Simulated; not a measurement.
# What PBE and B3LYP cost for C12H10O4S2

C12H10O4S2 has 28 atoms, and is taken here with a charge of +1 and with spin multiplicity 2. A run at the B3LYP-D4/def2-TZVP level (630 basis functions) finished in 4.7 s, on one NVIDIA H100 GPU and 2 threads of an AMD EPYC 7R13 (Zen 3), building on an earlier run.

Neighbour distances: C–S 1.73 to 1.76 Å, C–O 1.36 to 1.43 Å, C–C 1.38 to 1.52 Å, C–H 1.09 to 1.12 Å. Single points, run with an electronic-structure code. Settings: def2-TZVP (630 functions); unrestricted; no search from other starts; density fitting. Each one ran with one NVIDIA H100 GPU and 2 threads of an AMD EPYC 7R13 (Zen 3).

| Method | Energy (hartree) | Wall time | Notes |
| --- | --- | --- | --- |
| PBE-D4 | −1559.40700 | 11 s | started from an earlier run |
| B3LYP-D4 | −1560.66243 | 4.7 s | started from an earlier run |
| PBE0-D4 | −1559.47734 | 13 s |  |

No ratio to PBE-D4 is drawn for B3LYP-D4 or PBE0-D4, because of different settings or a start from an earlier run.

The B3LYP-D4 run was launched with `dft run in.yaml --threads 2 --pin off --events-out ev --progress --plain --max-ram 32768MiB --backend cuda --devices 0, --max-vram 18GiB`.

Times are wall-clock times, each measured once on a shared host, where other jobs can slow it. Other jobs may have used the GPU too. The program was a development build of December 2026, and later builds may differ in speed. Results belong to these settings; their convergence is not shown here.
